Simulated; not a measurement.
# The cost of calculations on C2H5Ge

C2H5Ge has 8 atoms, and is taken here with a charge of +1 and with spin multiplicity 1. A run at the r²SCAN-D4/def2-SVP level (85 basis functions) took 0.93 s, on 1 thread of an Intel Xeon 6975P-C (Granite Rapids).

Neighbour distances: Ge–C 1.96 Å, C–C 1.34 Å, C–H 1.08 to 1.10 Å. No bond of normal length joins C2H3Ge, H and H, which come within 0.85 Å. Single points, run with an electronic-structure code. Each run used 1 thread of an Intel Xeon 6975P-C (Granite Rapids).

| Method | Basis | Energy (hartree) | Wall time | Notes |
| --- | --- | --- | --- | --- |
| r²SCAN-D4 | def2-SVP (85 functions) | −2155.45902 | 0.93 s | no search from other starts |
| HF | STO-3G (33 functions) | −2129.13439 | 0.16 s |  |

No ratio is drawn from the two times, since the runs differ in settings.

The r²SCAN-D4/def2-SVP run was launched with `dft run input.yaml --threads 1 --pin off --max-ram 2610MiB --events-out events.jsonl --progress --plain --runs-dir runs`.

Times are wall-clock times, each measured once on a host shared with other jobs, which makes it rough. The program was a development build of December 2026, and later builds may differ in speed. Unless noted, its times include a search for a lower state from other starts. The results hold for the settings shown, and need not be converged.
